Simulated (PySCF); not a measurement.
# Timings for C3H7FSi: PBE, B3LYP and more

C3H7FSi (SMILES C=CC(F)[SiH3]) has 12 atoms, and is taken here as neutral and with spin multiplicity 1. An NMR calculation at the B3LYP/pcSseg-2 level (285 basis functions) finished in 56 s in PySCF, on 1 thread of an Arm Neoverse V1.

Neighbour distances include: Si–C 1.92 Å, C–F 1.39 Å, C–C 1.33 to 1.49 Å, Si–H 1.49 Å. NMR calculations, run with PySCF 2.14.0 (with in-house routines). Settings: pcSseg-2 (285 functions); density fitting. Hardware for each run: 1 thread of an Arm Neoverse V1.
- KT2: 72 s; mean C shielding 66.4 ppm, mean H shielding 26.35 ppm, HOMO–LUMO gap 4.92 eV
- PBE: 67 s; mean C shielding 56.8 ppm, mean H shielding 26.26 ppm, HOMO–LUMO gap 4.88 eV
- B3LYP: 56 s; mean C shielding 56.7 ppm, mean H shielding 26.57 ppm, HOMO–LUMO gap 6.59 eV
- PBE0: 65 s; mean C shielding 62.1 ppm, mean H shielding 26.36 ppm, HOMO–LUMO gap 7.02 eV
- WP04: 54 s; mean C shielding 50.4 ppm, mean H shielding 27.11 ppm, HOMO–LUMO gap 6.14 eV

With matching settings and hardware, B3LYP took about 0.84 times as long as PBE. A ratio under one can come from fewer iterations or a quieter host. No ratio to PBE is drawn for PBE0, because of possibly different loads on the hosts.

Each time is the wall time of a single run on a shared host, where other jobs can slow it. Results belong to these settings; their convergence is not shown here.
